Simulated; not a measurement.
# OsP4H14: results and run times by method

OsP4H14 has 19 atoms, and is taken here as neutral and with spin multiplicity 3, which need not be its ground state. A run at the MP2/def2-TZVP level (272 basis functions) finished in 9.0 s, on 4 threads of an Intel Xeon 6975P-C (Granite Rapids), building on an earlier run.

Neighbour distances: Os–P 2.31 to 2.38 Å, Os–H 1.65 to 1.66 Å, P–H 1.44 to 1.47 Å. No bond of normal length joins OsP3H11 and PH3, which come within 2.67 Å. Single points, run with an electronic-structure code. Settings: def2-TZVP (272 functions); unrestricted; no search from other starts; core potential; started from an earlier run. Each one ran with 4 threads of an Intel Xeon 6975P-C (Granite Rapids).
- PBE-D4: 5.0 s; energy −1463.94796 hartree
- revPBE-D4: 4.3 s; energy −1464.41992 hartree
- r²SCAN-D4: 9.0 s; energy −1464.47989 hartree
- PBE0-D4: 13 s; energy −1464.01360 hartree
- r²SCANh-D4: 14 s; energy −1464.44379 hartree
- MP2 (20 frozen orbitals): 9.0 s; energy −1462.09927 hartree, correlation energy −1.18109 hartree

No ratio to PBE-D4 is drawn for the higher levels, because of a start from an earlier run.

The MP2 run was launched with `dft run in.yaml --threads 4 --pin off --events-out ev --progress --plain --max-ram 8704MiB`.

Each time is the wall time of a single run on a shared host, where other jobs can slow it. The program was a development build of December 2026, and later builds may differ in speed. The results hold for the settings shown, and need not be converged.
